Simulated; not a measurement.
# Timings for W3O8: PBE, RPA@PBE and more

W3O8 has 11 atoms, and is taken here as neutral and with spin multiplicity 1. A run at the RPA@PBE/def2-TZVP level (368 basis functions) needed 37 s, on 4 threads of an Arm Neoverse V2, building on an earlier run. Every run below took under a minute.

Neighbour distances: W–W 3.09 to 3.35 Å, W–O 1.70 to 1.98 Å. Single points, computed with an electronic-structure code. Settings: def2-TZVP (368 functions); no search from other starts; core potential; started from an earlier run. Each one ran with 4 threads of an Arm Neoverse V2.

| Method | Energy (hartree) | Correlation energy (hartree) | HOMO–LUMO gap (eV) | Dipole (D) | Wall time | Notes |
| --- | --- | --- | --- | --- | --- | --- |
| PBE-D4 | −803.47599 | – | 1.92 | 4.64 | 9.5 s | also forces |
| revPBE-D4 | −803.99344 | – | 1.95 | – | 7.5 s |  |
| r²SCAN-D4 | −803.74680 | – | 2.35 | – | 16 s |  |
| PBE0-D4 | −803.20160 | – | 3.95 | – | 20 s |  |
| ωB97X-V | −803.52020 | – | 8.08 | – | 35 s |  |
| MP2 | −801.94463 | −3.26897 | – | – | 23 s | 8 frozen orbitals |
| RPA@PBE | −802.90789 | −4.46938 | – | – | 37 s | 8 frozen orbitals |

No ratio to PBE-D4 is drawn for the higher levels, since the runs differ in settings.

The RPA@PBE run was launched with `dft run in.yaml --threads 4 --pin off --events-out ev --progress --plain --max-ram 6963MiB`.

Times are wall-clock times, each measured once on a host shared with other jobs, which makes it rough. The times of the program are those of a development build of December 2026. The results hold for the settings shown, and need not be converged.
